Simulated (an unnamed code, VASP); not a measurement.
# How long does HSE06 take for Sr4HfZr3O12?

The system is a periodic cell of composition Sr4HfZr3O12. A run at the HSE06+SOC level (40 atoms, 1×1×1 k mesh) finished in 10 min in the unnamed code, on 7 threads of an Arm Neoverse V2.

Cell: 40 atoms, space group P-1, edges of 8.166 Å, angles of 90°, 13.61 Å³ per atom. Single point with forces, populations and analysis of states, computed with the unnamed code. Settings: plane waves to 420 eV with PAW; a 1×1×1 k mesh; noncollinear spin. HSE06+SOC took 10 min on 7 threads of an Arm Neoverse V2. Result: gap 5.29 eV, largest force 0.144 eV/Å.

The cell is the same as above. Single point with forces and stress, run with VASP 6.6.1. Settings: plane waves to 520 eV with PAW (Hf_pv, O, Sr_sv, Zr_sv); a 1×1×1 shifted k mesh; no spin polarisation; symmetry off; PBEsol. Result: gap 4.37 eV, pressure 0.1 GPa, largest force 0.172 eV/Å.

The HSE06+SOC run was launched with `dft run in.yaml --threads 7 --pin off --max-ram 13300MiB --runs-dir r --events-out ev --progress --plain`.

Times are wall-clock times, each measured once on a host shared with other jobs, which makes it rough. The times of the unnamed code are those of a development build of December 2026. With spin, its times can include a search for a lower state. Gaps are read on the k mesh, which can miss the band edges. The 1×1×1 mesh is coarse, and a denser one would cost more. Results belong to these settings; their convergence is not shown here.
